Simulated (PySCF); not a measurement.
# C5H13BGeO2 at 2 levels of theory: results, times and hardware

C5H13BGeO2 (SMILES O[B](O)[GeH]1[CH2]CCC[CH2]1) has 22 atoms, and is taken here as neutral and with spin multiplicity 1. An NMR calculation at the PBE0/pcSseg-1 level (242 basis functions) took 54 s in PySCF, on 1 thread of an Arm Neoverse V1.

Neighbour distances include: Ge–C 1.97 Å, B–Ge 2.08 Å, B–O 1.36 to 1.37 Å, C–C 1.53 Å. NMR calculations, run with PySCF 2.14.0 (with in-house routines). Settings: pcSseg-1 (242 functions); density fitting. Each run used 1 thread of an Arm Neoverse V1.
- KT2: 73 s; mean C shielding 158.0 ppm, mean H shielding 29.20 ppm, HOMO–LUMO gap 5.40 eV
- PBE0 (continuum solvent, chloroform): 54 s; mean C shielding 162.3 ppm, mean H shielding 29.28 ppm, HOMO–LUMO gap 7.56 eV

No cost ratio is given, since the runs differ in settings.

Times are wall-clock times, each measured once on a shared host, where other jobs can slow it. Results belong to these settings; their convergence is not shown here.
